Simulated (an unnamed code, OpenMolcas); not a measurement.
# C5H6: results and run times by method

C5H6 has 11 atoms, and is taken here with a charge of −1 and with spin multiplicity 2. A run at the r²SCAN0-D4/pcseg-2 level (234 basis functions) finished in 17 s in the unnamed code, on 4 threads of an Arm Neoverse V2.

Neighbour distances: C–C 1.33 to 1.51 Å, C–H 1.07 to 1.08 Å. Single point, computed with OpenMolcas 26.06. Settings: ANO-RCC-VDZ (57 functions); restricted open-shell; DKH2; CCSD(T) (5 frozen orbitals). Result: energy −193.14654 hartree.

Another geometry was used too. Neighbour distances: C–C 1.34 to 1.51 Å, C–H 1.08 to 1.09 Å. Single point with forces, computed with the unnamed code. Settings: pcseg-2 (234 functions); unrestricted. r²SCAN0-D4 took 17 s on 4 threads of an Arm Neoverse V2. Result: energy −193.89005 hartree.

The r²SCAN0-D4/pcseg-2 run was launched with `dft run in.yaml --threads 4 --pin off --events-out ev --progress --plain --max-ram 10444MiB`.

Each time is the wall time of a single run on a shared host, where other jobs can slow it. The unnamed code was a development build of December 2026, and later builds may differ in speed. Unless noted, its times include a search for a lower state from other starts. Results belong to these settings; their convergence is not shown here.
